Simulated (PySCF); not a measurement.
# C4H9NP: results and run times by method

C4H9NP (SMILES C[PH+](C)CC#N) has 15 atoms, and is taken here with a charge of +1 and with spin multiplicity 1. An NMR calculation at the PBE0/pcSseg-1 level (154 basis functions) took 22 s in PySCF, on 1 thread of an Intel Xeon Platinum 8259CL (Cascade Lake). Every run below took under five minutes.

Neighbour distances include: C–P 1.80 to 1.82 Å, C–N 1.14 Å, C–C 1.45 Å, P–H 1.38 Å. NMR calculations, computed with PySCF 2.14.0 (with in-house routines). Settings: density fitting. Each one ran with 1 thread of an Intel Xeon Platinum 8259CL (Cascade Lake).

| Method | Basis | Mean C shielding (ppm) | Mean H shielding (ppm) | HOMO–LUMO gap (eV) | Wall time | Notes |
| --- | --- | --- | --- | --- | --- | --- |
| OPBE | ANO-RCC-VDZP (133 functions) | 159.3 | 28.78 | 6.90 | 1.7 min | also field gradients |
| PBE0 | pcSseg-1 (154 functions) | 150.4 | 28.67 | 9.92 | 22 s | continuum solvent, water |

No ratio is drawn from the two times, since the runs differ in settings.

Times are wall-clock times, each measured once on a shared host, where other jobs can slow it. Results belong to these settings; their convergence is not shown here.
